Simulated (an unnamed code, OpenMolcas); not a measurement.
CH2O: results and run times by method

CH2O (SMILES [CH2][O-]) has 4 atoms, and is taken here with a charge of −1 and with spin multiplicity 4, which need not be its ground state. A run at the full CI/STO-3G level (12 basis functions) took 0.28 s in the unnamed code, on 1 thread of an AMD EPYC 7R43 (Zen 3).

Neighbour distances: C–O 1.31 Å, C–H 1.12 Å. Single points, computed with the unnamed code. Settings: STO-3G (12 functions); unrestricted. Each one ran with 1 thread of an AMD EPYC 7R43 (Zen 3).

Method    Energy (hartree)  Correlation energy (hartree)  Wall time  Notes
PBE       −112.18615        –                             0.95 s
revPBE    −112.29956        –                             0.95 s
r²SCAN    −112.28019        –                             2.2 s
HF        −111.71562        –                             0.12 s
B3LYP     −112.31790        –                             0.97 s
HSE06     −112.19666        –                             1.3 s
ωB97M-V   −112.29117        –                             9.0 s
B2PLYP    −112.13430        –                             1.4 s      2 frozen orbitals
MP2       −111.76241        −0.04679                      0.14 s     2 frozen orbitals
RPA@PBE   −111.86288        −0.17986                      1.6 s      2 frozen orbitals
CCSD(T)   −111.79056        −0.07494                      0.22 s     2 frozen orbitals
CCSDT     −111.79183        −0.07621                      0.55 s     2 frozen orbitals
CCSDT(Q)  −111.79195        −0.07633                      0.71 s     2 frozen orbitals
CCSDTQ    −111.79199        −0.07637                      32 s       2 frozen orbitals
full CI   −111.79199        –                             0.28 s     2 frozen orbitals

No ratio to PBE is drawn for the higher levels, because of different settings or searches for a lower state. CCSDTQ lies 1.43 millihartree below CCSD(T).

The geometry is the same as above. Single points, computed with OpenMolcas 26.06. Settings: STO-3G (12 functions); unrestricted. Each run used 1 thread of an Arm Neoverse V2.

Method  Energy (hartree)
PBE     −112.18615
r²SCAN  −112.28018
HF      −111.71562
B3LYP   −112.31790

The highest filled level lies above zero in at least one run, where the extra charge is then held only by the finite basis.

The full CI run was launched with:
    dft run run.yaml --threads 1 --pin off --max-ram 2610MiB --events-out events.jsonl --progress --plain --runs-dir runs

Times are wall-clock times, each measured once on a shared host, where other jobs can slow it. The times of the unnamed code are those of a development build of December 2026. Unless noted, its times include a search for a lower state from other starts. Results belong to these settings; their convergence is not shown here.
